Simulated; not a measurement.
# C2H4BF3O: results and run times by method

C2H4BF3O (SMILES BOCC(F)(F)F) has 11 atoms, and is taken here as neutral and with spin multiplicity 1. A run at the CCSD(T)/def2-TZVPP level (273 basis functions) took 8.4 min, on 4 threads of an Arm Neoverse V2.

Neighbour distances include: C–F 1.33 to 1.34 Å, C–O 1.40 Å, B–O 1.35 Å, C–C 1.51 Å. Single points, computed with an electronic-structure code. Each run used 4 threads of an Arm Neoverse V2.

| Method | Basis | Energy (hartree) | Correlation energy (hartree) | HOMO–LUMO gap (eV) | Dipole (D) | Wall time | Notes |
| --- | --- | --- | --- | --- | --- | --- | --- |
| LDA | def2-TZVPP (273 functions) | −475.03187 | – | 5.62 | – | 1.7 s |  |
| revPBE-D4 | def2-TZVPP (273 functions) | −478.32203 | – | 5.92 | – | 2.5 s |  |
| B97M-V | def2-TZVPP (273 functions) | −478.34269 | – | 6.56 | – | 12 s |  |
| r²SCAN-D4 | def2-TZVPP (273 functions) | −478.24342 | – | 6.58 | 1.87 | 6.5 s | also forces |
| HSE06-D4 | def2-TZVPP (273 functions) | −477.95333 | – | 7.58 | – | 6.5 s |  |
| LC-ωPBE | def2-TZVPP (273 functions) | −478.18769 | – | 13.52 | – | 4.3 s |  |
| PBE0-D4 | def2-TZVPP (273 functions) | −477.97503 | – | 8.37 | – | 4.0 s |  |
| PBE-QIDH | def2-TZVPP (273 functions) | −477.90917 | – | – | – | 7.5 s | 7 frozen orbitals |
| MP2 | def2-QZVPP (519 functions) | −477.71804 | −1.51945 | – | – | 33 s | 7 frozen orbitals |
| RPA@PBE | def2-TZVPP (273 functions) | −478.25834 | −2.16712 | – | – | 8.0 s | 7 frozen orbitals |
| CCSD(T) | def2-TZVPP (273 functions) | −477.65257 | −1.47517 | – | – | 8.4 min | 7 frozen orbitals |

On like hardware and at like settings, PBE-QIDH/def2-TZVPP took about 4.4 times as long as LDA/def2-TZVPP, RPA@PBE/def2-TZVPP about 4.7 times and CCSD(T)/def2-TZVPP about 290 times. No ratio to LDA/def2-TZVPP is drawn for r²SCAN-D4/def2-TZVPP or MP2/def2-QZVPP, since the runs differ in settings.

The CCSD(T)/def2-TZVPP run was launched with `dft run in.yaml --threads 4 --pin off --events-out ev --progress --plain --max-ram 11315MiB`.

Each time is the wall time of a single run on a shared host, where other jobs can slow it. The program was a development build of December 2026, and later builds may differ in speed. Unless noted, its times include a search for a lower state from other starts. Results belong to these settings; their convergence is not shown here.
